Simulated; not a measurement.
# GeH2Se2F2 at 2 levels of theory: results, times and hardware

GeH2Se2F2 (SMILES [F][GeH2][Se][Se]F) has 7 atoms, and is taken here as neutral and with spin multiplicity 1. A run at the r²SCAN-D4/def2-SVP level (134 basis functions) took 3.3 s, on 2 threads of an Arm Neoverse V1. Every run below took under ten seconds.

Neighbour distances include: Se–Se 2.26 Å, Ge–Se 2.38 Å, Se–F 1.85 Å, Ge–F 1.75 Å. Single points, computed with an electronic-structure code. Each one ran with 2 threads of an Arm Neoverse V1.
- r²SCAN-D4 (def2-SVP, 134 functions; no search from other starts): 3.3 s; energy −7079.93959 hartree, HOMO–LUMO gap 3.04 eV
- HF (STO-3G, 66 functions): 0.62 s; energy −6996.13362 hartree

No ratio is drawn from the two times, since the runs differ in settings.

The r²SCAN-D4/def2-SVP run was launched with `dft run input.yaml --threads 2 --pin off --max-ram 6090MiB --events-out events.jsonl --progress --plain --runs-dir runs`.

Each time is the wall time of a single run on a shared host, where other jobs can slow it. The times of the program are those of a development build of December 2026. Unless noted, its times include a search for a lower state from other starts. The results hold for the settings shown, and need not be converged.
